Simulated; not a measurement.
# How long does CCSD(T) take for CH4GeS?

CH4GeS has 7 atoms, and is taken here with a charge of +1 and with spin multiplicity 2. A run at the CCSD(T)/def2-TZVPP level (177 basis functions) finished in 96 s, on 4 threads of an Arm Neoverse V2.

Neighbour distances: Ge–S 2.19 Å, C–S 1.81 Å, Ge–H 1.59 Å, C–H 1.09 Å. Single points, run with an electronic-structure code. Settings: unrestricted. Hardware for each run: 4 threads of an Arm Neoverse V2.

| Method | Basis | Energy (hartree) | Correlation energy (hartree) | Wall time | Notes |
| --- | --- | --- | --- | --- | --- |
| PBE-D4 | def2-TZVPP (177 functions) | −2514.88009 | – | 2.9 s |  |
| r²SCAN-D4 | def2-TZVPP (177 functions) | −2515.35065 | – | 6.5 s |  |
| B3LYP-D4 | def2-TZVPP (177 functions) | −2515.48839 | – | 4.3 s |  |
| PBE0-D4 | def2-TZVPP (177 functions) | −2514.96438 | – | 4.3 s |  |
| ωB97M-V | def2-TZVPP (177 functions) | −2515.24269 | – | 21 s |  |
| B2PLYP | def2-TZVPP (177 functions) | −2514.87588 | – | 9.0 s | 15 frozen orbitals |
| MP2 | def2-QZVPP (336 functions) | −2513.72463 | −0.84621 | 50 s | 15 frozen orbitals |
| CCSD(T) | def2-TZVPP (177 functions) | −2513.44467 | −0.62151 | 96 s | 15 frozen orbitals |

No ratio to PBE-D4/def2-TZVPP is drawn for the higher levels, because of different settings or searches for a lower state.

The CCSD(T)/def2-TZVPP run was launched with `dft run in.yaml --threads 4 --pin off --events-out ev --progress --plain --max-ram 10444MiB`.

Each time is the wall time of a single run on a host shared with other jobs, which makes it rough. The times of the program are those of a development build of December 2026. Unless noted, its times include a search for a lower state from other starts. Results belong to these settings; their convergence is not shown here.
